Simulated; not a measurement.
# How long does r²SCAN take for MgMn3TeO8?

The system is a crystal of composition MgMn3TeO8. A run at the r²SCAN level (13 atoms, 7×7×7 k mesh) finished in 13 min, on 1 thread of an Arm Neoverse V2.

Cell: 13 atoms, space group C2/m, edges of 6.128, 6.128 and 6.135 Å, angles of 118.6°, 118.6° and 60.6°, 12.85 Å³ per atom. Single points with forces, stress, populations and field gradients, computed with an electronic-structure code. Settings: a 7×7×7 k mesh; spin-polarised. Hardware for each run: 1 thread of an Arm Neoverse V2.

| Method | Basis | Gap (eV) | Pressure (GPa) | Largest force (eV/Å) | Net moment (μB) | Wall time |
| --- | --- | --- | --- | --- | --- | --- |
| PBE | PAW, 420 eV | 0.24 | −2.4 | 0.467 | 5.00 | 11 min |
| r²SCAN | PAW, 500 eV | 0.56 | −6.8 | 0.627 | 13.00 | 13 min |

No cost ratio is given, since the runs differ in settings.

The r²SCAN run was launched with `dft run input.yaml --threads 1 --pin off --max-ram 3072MiB --backend cpu --events-out ev --progress --plain --runs-dir out`.

Each time is the wall time of a single run on a shared host, where other jobs can slow it. The times of the program are those of a development build of December 2026. With spin, its times can include a search for a lower state. Gaps are read on the k mesh, which can miss the band edges. Some runs may not have reached the lowest state. Results belong to these settings; their convergence is not shown here.
